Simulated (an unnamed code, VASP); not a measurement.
# The cost of calculations on CaSi2

The system is a crystal of composition CaSi2. A run at the B3LYP level (3 atoms, 4×4×4 k mesh) finished in 12 s in the unnamed code, on one NVIDIA H100 GPU and 2 threads of an AMD EPYC 7R13 (Zen 3).

Cell: 3 atoms, space group R-3m, edges of 5.725 Å, angles of 39.2°, 22.45 Å³ per atom. Single points with forces and stress, run with the unnamed code. Settings: no spin polarisation.

| Method | Basis | k mesh | Gap (eV) | Pressure (GPa) | Largest force (eV/Å) | Wall time | Hardware | Notes |
| --- | --- | --- | --- | --- | --- | --- | --- | --- |
| PBE | PAW, 420 eV | 6×6×6 | none | 0.3 | 0.050 | 1.9 s | 1 thread, Arm Neoverse V1 |  |
| r²SCAN | PAW, 500 eV | 8×8×8 | none | −0.1 | 0.001 | 7.0 s | 2 threads, Intel Xeon Platinum 8259CL (Cascade Lake) | also bands on a path |
| HF | PAW, 420 eV | 4×4×4 | 3.16 | 5.6 | 0.073 | 11 s | 1 × NVIDIA H100 + 2 threads, AMD EPYC 7R13 (Zen 3) |  |
| B3LYP | PAW, 420 eV | 4×4×4 | none | 1.8 | 0.093 | 12 s | 1 × NVIDIA H100 + 2 threads, AMD EPYC 7R13 (Zen 3) |  |
| PBE0 | PAW, 420 eV | 4×4×4 | none | −0.1 | 0.013 | 44 s | 1 × NVIDIA H100 + 2 threads, AMD EPYC 7R13 (Zen 3) |  |
| PBEsol0 | PAW, 420 eV | 4×4×4 | none | −1.4 | 0.003 | 42 s | 1 × NVIDIA H100 + 2 threads, AMD EPYC 7R13 (Zen 3) |  |

No ratio to PBE is drawn for the higher levels, since the runs differ in hardware and settings.

The cell is the same as above. Single points with forces and stress, computed with VASP 6.6.1. Settings: no spin polarisation.

| Method | Basis | k mesh | Gap (eV) | Pressure (GPa) | Largest force (eV/Å) | Hardware | Notes |
| --- | --- | --- | --- | --- | --- | --- | --- |
| PBE | PAW (Ca_sv, Si), 500 eV | 3×3×3 | 0.40 | 1.2 | 0.011 | 1 MPI rank, Intel Xeon Platinum 8559C (Emerald Rapids) |  |
| r²SCAN | PAW (Ca_sv, Si), 520 eV | 7×7×7 | none | 0.0 | 0.017 | 1 MPI rank, AMD EPYC 7R43 (Zen 3) | also field gradients |
| r²SCAN0 | PAW (Ca_sv, Si), 440 eV | 4×4×4 | none | −0.3 | 0.064 | 1 MPI rank, AMD EPYC 7R13 (Zen 3) | also fields on a grid |

Starting cell: 6 atoms, space group R-3m, edges of 10.360 Å, angles of 21.5°, 21.86 Å³ per atom. Relaxations of cell and atoms, computed with the unnamed code. Settings: a 12×12×12 k mesh; no spin polarisation.

| Method | Basis | Relaxed volume (Å³/atom) | Gap (eV) | Wall time | Hardware |
| --- | --- | --- | --- | --- | --- |
| PBE | PAW (an earlier set), 420 eV | 21.97 | none | 16 s | 4 threads, AMD EPYC 9R45 (Zen 5) |
| r²SCAN | PAW, 500 eV | 21.85 | none | 61 s | 4 threads, Arm Neoverse V2 |

No ratio is drawn from the two times, since the runs differ in hardware and settings.

The r²SCAN (unnamed code, relaxation) run was launched with `dft run input.yaml --threads 4 --pin off --max-ram 8192MiB --backend cpu --events-out ev --progress --plain --runs-dir out`.

Each time is the wall time of a single run on a shared host, where other jobs can slow it. Other jobs may have used the GPU too. The times of the unnamed code are those of a development build of December 2026. Gaps are read on the k mesh, which can miss the band edges. The 4×4×4 mesh is coarse, and a denser one would cost more. Results belong to these settings; their convergence is not shown here.
